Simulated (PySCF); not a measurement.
The cost of calculations on C3H3BrO2

C3H3BrO2 has 9 atoms, and is taken here as neutral and with spin multiplicity 1. A run at the PBE0/def2-TZVP level (221 basis functions) needed 12 s in PySCF, on 1 thread of an Arm Neoverse V1. Every run below took under a minute.

Neighbour distances include: C–Br 1.88 Å, C–O 1.27 Å, C–C 1.40 Å, O–H 1.20 Å. The geometry need not be a minimum. Single points, computed with PySCF 2.14.0 (with in-house routines). Settings: density fitting. Hardware for each run: 1 thread of an Arm Neoverse V1.

Method  Basis                      Energy (hartree)  HOMO–LUMO gap (eV)  Dipole (D)  Wall time
BLYP    pcSseg-1 (141 functions)   −2840.38703       2.88                1.21        12 s
PBE0    def2-TZVP (221 functions)  −2840.21499       4.87                1.14        12 s

No cost ratio is given, since the runs differ in settings.

Each time is the wall time of a single run on a shared host, where other jobs can slow it. Results belong to these settings; their convergence is not shown here.
